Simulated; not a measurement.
# What PBEsol and HSE06 cost for Li8Ba8HF24

The system is a supercell of composition Li8Ba8HF24 with a charge of +1 per cell. A run at the HSE06 level (41 atoms, 1×1×1 shifted k mesh) needed 9.5 s, on one NVIDIA GB300 GPU and 8 threads of an Arm Neoverse V2. Every run below took under a minute.

Cell: 41 atoms, edges of 7.917 Å, angles of 90°, 12.10 Å³ per atom. Single point with forces, populations and analysis of states, run with an electronic-structure code. Settings: plane waves to 420 eV with PAW; a 1×1×1 shifted k mesh; no spin polarisation; symmetry off. HSE06 took 9.5 s on one NVIDIA GB300 GPU and 8 threads of an Arm Neoverse V2. Result: gap 9.50 eV, largest force 0.442 eV/Å.

Starting cell: 41 atoms, edges of 7.917 Å, angles of 90°, 12.10 Å³ per atom. Its atoms' positions may differ from those above. Relaxation of the atoms, computed with an electronic-structure code. Further output: populations. Settings: plane waves to 420 eV with PAW; a 1×1×1 shifted k mesh; no spin polarisation; symmetry off. PBEsol took 19 s on one NVIDIA GB300 GPU and 8 threads of an Arm Neoverse V2. Result: gap 7.31 eV.

The HSE06 run was launched with `dft run in.yaml --threads 8 --pin off --max-ram 118750MiB --runs-dir r --events-out ev --progress --plain --backend cuda --devices 0,`.

Times are wall-clock times, each measured once on a host shared with other jobs, which makes it rough. Other jobs may have used the GPU too. The times of the program are those of a development build of December 2026. Gaps lie between the cell's highest filled and lowest empty level on the k mesh. The 1×1×1 mesh is coarse, and a denser one would cost more. Results belong to these settings; their convergence is not shown here.
